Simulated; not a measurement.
# How long does CCSD(T) take for CH4OSi2?

CH4OSi2 has 8 atoms, and is taken here as neutral and with spin multiplicity 1. A run at the CCSD(T)/def2-TZVPP level (202 basis functions) needed 20 s, on 2 threads of an Intel Xeon 6975P-C (Granite Rapids). Every run below took under a minute.

Neighbour distances include: Si–Si 2.35 Å, Si–O 1.85 to 1.88 Å, Si–C 1.86 Å, C–O 1.45 Å. Single points, computed with an electronic-structure code. Settings: def2-TZVPP (202 functions). Hardware for each run: 2 threads of an Intel Xeon 6975P-C (Granite Rapids).
- PBE-D4: 1.3 s; energy −694.29614 hartree
- r²SCAN-D4: 2.2 s; energy −694.59962 hartree
- B3LYP-D4: 1.8 s; energy −694.76551 hartree
- PBE0-D4: 1.8 s; energy −694.34561 hartree, HOMO–LUMO gap 4.46 eV
- ωB97M-V: 4.8 s; energy −694.63223 hartree
- CCSD(T) (12 frozen orbitals): 20 s; energy −693.60053 hartree, correlation energy −0.70374 hartree

At the same numerical settings on the same kind of machine, r²SCAN-D4 took about 1.7 times as long as PBE-D4, ωB97M-V about 3.7 times and CCSD(T) about 15 times.

The CCSD(T) run was launched with `dft run in.yaml --threads 2 --pin off --events-out ev --progress --plain --max-ram 4352MiB`.

Each time is the wall time of a single run on a shared host, where other jobs can slow it. The times of the program are those of a development build of December 2026. Unless noted, its times include a search for a lower state from other starts. The results hold for the settings shown, and need not be converged.
